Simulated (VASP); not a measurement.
# The cost of calculations on PbGe3Te4

The system is a crystal of composition PbGe3Te4. A run at the r²SCAN level (8 atoms, 6×6×6 k mesh) needed 31 min in VASP, with 1 MPI rank on an AMD EPYC (Zen 5).

Cell: 8 atoms, space group I4/mmm, edges of 7.513 Å, angles of 131.7°, 131.7° and 70.7°, 28.94 Å³ per atom. Single points with forces and stress, computed with VASP 6.6.1. Settings: a 6×6×6 k mesh; no spin polarisation.

| Method | Basis | Gap (eV) | Pressure (GPa) | Largest force (eV/Å) | Wall time | Hardware | Notes |
| --- | --- | --- | --- | --- | --- | --- | --- |
| PBE | PAW (Ge_d, Pb_d, Te), 500 eV | 0.29 | 0.8 | 0.013 | 7.5 min | 1 MPI rank, Intel Xeon | also fields on a grid |
| r²SCAN | PAW (Ge_d, Pb_d, Te), 550 eV | 0.22 | 0.0 | 0.000 | 31 min | 1 MPI rank, AMD EPYC (Zen 5) |  |

No ratio is drawn from the two times, since the runs differ in hardware and settings. The time of r²SCAN includes a first step with PBE, which took 7.2 min.

Starting cell: 8 atoms, space group I4/mmm, edges of 7.559 Å, angles of 131.7°, 131.7° and 70.7°, 29.46 Å³ per atom. Relaxation of cell and atoms, computed with VASP 6.6.1. Settings: plane waves to 550 eV with PAW (Ge_d, Pb_d, Te); a 6×6×6 k mesh; no spin polarisation. r²SCAN took 2.1 h with 1 MPI rank on an Intel Xeon. Result: relaxed volume 28.93 Å³/atom, gap 0.22 eV.

The time of r²SCAN includes a first relaxation with PBE, which took 14 min.

Each step of the r²SCAN (single point) run was launched with `mpirun -np 1 vasp_std > vasp.out`.

Each time is the wall time of a single run on a host shared with other jobs, which makes it rough. Gaps are read on the k mesh, which can miss the band edges. The results hold for the settings shown, and need not be converged.
